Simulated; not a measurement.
# What HF and r²SCAN cost for C6H13N

C6H13N (SMILES C=NCC(C)(C)C) has 20 atoms, and is taken here as neutral and with spin multiplicity 1. A run at the r²SCAN-D4/def2-SVP level (163 basis functions) finished in 2.5 s, on 4 threads of an Arm Neoverse V1. Every run below took under ten seconds.

Neighbour distances: C–N 1.25 to 1.43 Å, C–C 1.53 to 1.54 Å, C–H 1.08 to 1.10 Å. Single points, run with an electronic-structure code. Each run used 4 threads of an Arm Neoverse V1.

| Method | Basis | Energy (hartree) | Wall time | Notes |
| --- | --- | --- | --- | --- |
| r²SCAN-D4 | def2-SVP (163 functions) | −290.79972 | 2.5 s | no search from other starts |
| HF | STO-3G (48 functions) | −285.72387 | 0.22 s |  |

No ratio is drawn from the two times, since the runs differ in settings.

The r²SCAN-D4/def2-SVP run was launched with `dft run input.yaml --threads 4 --pin off --max-ram 7830MiB --events-out events.jsonl --progress --plain --runs-dir runs`.

Each time is the wall time of a single run on a host shared with other jobs, which makes it rough. The times of the program are those of a development build of December 2026. Unless noted, its times include a search for a lower state from other starts. Results belong to these settings; their convergence is not shown here.
